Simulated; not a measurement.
# C3H8Cl3NTi at 6 levels of theory: results, times and hardware

C3H8Cl3NTi has 16 atoms, and is taken here as neutral and with spin multiplicity 3, which need not be its ground state. A run at the PBE0-D4/def2-TZVP level (328 basis functions) needed 47 s, on 4 threads of an Arm Neoverse V2, building on an earlier run. Every run below took under five minutes.

Neighbour distances include: Ti–Cl 2.23 to 2.26 Å, Ti–N 2.09 Å, C–N 1.43 to 1.44 Å, C–C 1.53 Å. Single points, run with an electronic-structure code. Settings: unrestricted; no search from other starts. Each run used 4 threads of an Arm Neoverse V2.

| Method | Basis | Energy (hartree) | Wall time | Notes |
| --- | --- | --- | --- | --- |
| LDA | def2-TZVP (328 functions) | −2396.17822 | 8.0 s | started from an earlier run |
| PBE-D4 | def2-TZVP (328 functions) | −2403.24608 | 18 s | started from an earlier run |
| B97M-V | def2-TZVP (328 functions) | −2403.67487 | 72 s | started from an earlier run |
| r²SCAN-D4 | def2-TZVP (328 functions) | −2404.03694 | 40 s | started from an earlier run |
| HF | STO-3G (73 functions) | −2374.46035 | 1.8 s |  |
| PBE0-D4 | def2-TZVP (328 functions) | −2403.39684 | 47 s | started from an earlier run |

No ratio to PBE-D4/def2-TZVP is drawn for B97M-V/def2-TZVP, r²SCAN-D4/def2-TZVP or PBE0-D4/def2-TZVP, because of a start from an earlier run.

The PBE0-D4/def2-TZVP run was launched with `dft run in.yaml --threads 4 --pin off --events-out ev --progress --plain --max-ram 4787MiB`.

Times are wall-clock times, each measured once on a shared host, where other jobs can slow it. The program was a development build of December 2026, and later builds may differ in speed. Results belong to these settings; their convergence is not shown here.
